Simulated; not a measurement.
# What PBE and r²SCAN cost for Rb2Pt2O3

The system is a crystal of composition Rb2Pt2O3. A run at the r²SCAN level (14 atoms, 8×4×4 k mesh) took 6.8 min, on 1 thread of an AMD EPYC 9R45 (Zen 5).

Cell: 14 atoms, space group Pmc2_1, edges of 3.974, 9.758 and 7.469 Å, angles of 90°, 20.69 Å³ per atom. Single points with forces, stress, bands on a path, DOS, populations and fields on a grid, computed with an electronic-structure code. Settings: an 8×4×4 k mesh; no spin polarisation. Each one ran with 1 thread of an AMD EPYC 9R45 (Zen 5).
- PBE (plane waves to 420 eV with PAW): 4.1 min; no gap, pressure 0.0 GPa, largest force 0.004 eV/Å
- r²SCAN (plane waves to 500 eV with PAW): 6.8 min; no gap, pressure −2.6 GPa, largest force 0.178 eV/Å

No ratio is drawn from the two times, since the runs differ in settings.

The r²SCAN run was launched with `dft run input.yaml --threads 1 --pin off --max-ram 2560MiB --backend cpu --events-out ev --progress --plain --runs-dir out`.

Each time is the wall time of a single run on a shared host, where other jobs can slow it. The program was a development build of December 2026, and later builds may differ in speed. The results hold for the settings shown, and need not be converged.
